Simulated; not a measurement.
LiMnPd2 at 2 levels of theory: results, times and hardware

The system is a crystal of composition LiMnPd2. A relaxation of cell and atoms at the r²SCAN level (4 atoms, 14×14×14 k mesh) needed 1.7 min, on 1 thread of an Intel Xeon Platinum 8559C (Emerald Rapids). Every run below took under five minutes.

Starting cell: 4 atoms, space group Fm-3m, edges of 4.309 Å, angles of 60°, 14.14 Å³ per atom. Relaxations of cell and atoms, run with an electronic-structure code. Further output: populations. Settings: a 14×14×14 k mesh; spin-polarised.

Method  Basis        Relaxed volume (Å³/atom)  Gap (eV)  Net moment (μB)  Wall time  Hardware
PBE     PAW, 420 eV  14.33                     none      4.52             1.9 min    1 thread, Arm Neoverse V1
r²SCAN  PAW, 500 eV  14.12                     none      4.66             1.7 min    1 thread, Intel Xeon Platinum 8559C (Emerald Rapids)

No cost ratio is given, since the runs differ in hardware and settings.

The r²SCAN run was launched with:
    dft run input.yaml --threads 1 --pin off --max-ram 2560MiB --backend cpu --events-out ev --progress --plain --runs-dir out

Times are wall-clock times, each measured once on a host shared with other jobs, which makes it rough. The program was a development build of December 2026, and later builds may differ in speed. With spin, its times can include a search for a lower state. Some runs may not have reached the lowest state. The results hold for the settings shown, and need not be converged.
